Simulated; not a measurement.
# CH6F3GeNSi: results and run times by method

CH6F3GeNSi (SMILES [NH2][GeH]([SiH3])[C](F)(F)F) has 13 atoms, and is taken here as neutral and with spin multiplicity 1. A run at the CCSD(T)/def2-SVP level (150 basis functions) needed 30 s, on 2 threads of an Intel Xeon 6975P-C (Granite Rapids). Every run below took under a minute.

Neighbour distances include: Ge–Si 2.38 Å, Ge–N 1.84 Å, Ge–C 2.00 Å, C–F 1.35 Å. Single points, run with an electronic-structure code. Each one ran with 2 threads of an Intel Xeon 6975P-C (Granite Rapids).

| Method | Basis | Energy (hartree) | Correlation energy (hartree) | Wall time | Notes |
| --- | --- | --- | --- | --- | --- |
| MP2 | def2-TZVPP (329 functions) | −2760.12443 | −1.50169 | 14 s | 19 frozen orbitals |
| CCSD(T) | def2-SVP (150 functions) | −2759.02123 | −1.25660 | 30 s | 19 frozen orbitals |

No ratio is drawn from the two times, since the runs differ in settings.

Another geometry was used too. Neighbour distances include: Ge–Si 2.36 Å, Ge–N 1.82 Å, Ge–C 2.02 Å, C–F 1.35 Å. Single point, computed with an electronic-structure code. Settings: def2-SVP (150 functions); no search from other starts. r²SCAN-D4 took 2.1 s on 2 threads of an Intel Xeon 6975P-C (Granite Rapids). Result: energy −2761.63635 hartree, HOMO–LUMO gap 5.30 eV.

The CCSD(T)/def2-SVP run was launched with `dft run input.yaml --threads 2 --pin off --max-ram 5220MiB --events-out events.jsonl --progress --plain --runs-dir runs`.

Each time is the wall time of a single run on a shared host, where other jobs can slow it. The program was a development build of December 2026, and later builds may differ in speed. Unless noted, its times include a search for a lower state from other starts. Results belong to these settings; their convergence is not shown here.
